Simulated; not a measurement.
# How long does B2GP-PLYP take for C2H4OSTeZn?

C2H4OSTeZn has 10 atoms, and is taken here with a charge of −1 and with spin multiplicity 2. A run at the B2GP-PLYP/def2-SVPD level (191 basis functions) needed 21 s, on 2 threads of an AMD EPYC 7R13 (Zen 3). Every run below took under a minute.

Neighbour distances include: C–Te 2.07 Å, Zn–S 2.49 Å, Zn–O 1.86 Å, C–S 1.64 Å. Single point, computed with an electronic-structure code. Settings: def2-SVPD (191 functions); unrestricted; core potential. B2GP-PLYP (17 frozen orbitals) took 21 s on 2 threads of an AMD EPYC 7R13 (Zen 3). Result: energy −2597.84976 hartree.

Another geometry was used too. Neighbour distances include: C–Te 2.01 Å, Zn–S 2.51 Å, Zn–O 1.87 Å, C–S 1.70 Å. The geometry need not be a minimum. Single point, computed with an electronic-structure code. Settings: def2-TZVPP (305 functions); restricted open-shell; core potential. wPBEh took 7.0 s on one NVIDIA H100 GPU and 2 threads of an AMD EPYC 7R13 (Zen 3). Result: energy −2599.03659 hartree.

The B2GP-PLYP/def2-SVPD run was launched with `dft run in.yaml --threads 2 --pin off --events-out ev --progress --plain --max-ram 22528MiB --backend cpu`.

Each time is the wall time of a single run on a shared host, where other jobs can slow it. Other jobs may have used the GPU too. The program was a development build of December 2026, and later builds may differ in speed. Unless noted, its times include a search for a lower state from other starts. The results hold for the settings shown, and need not be converged.
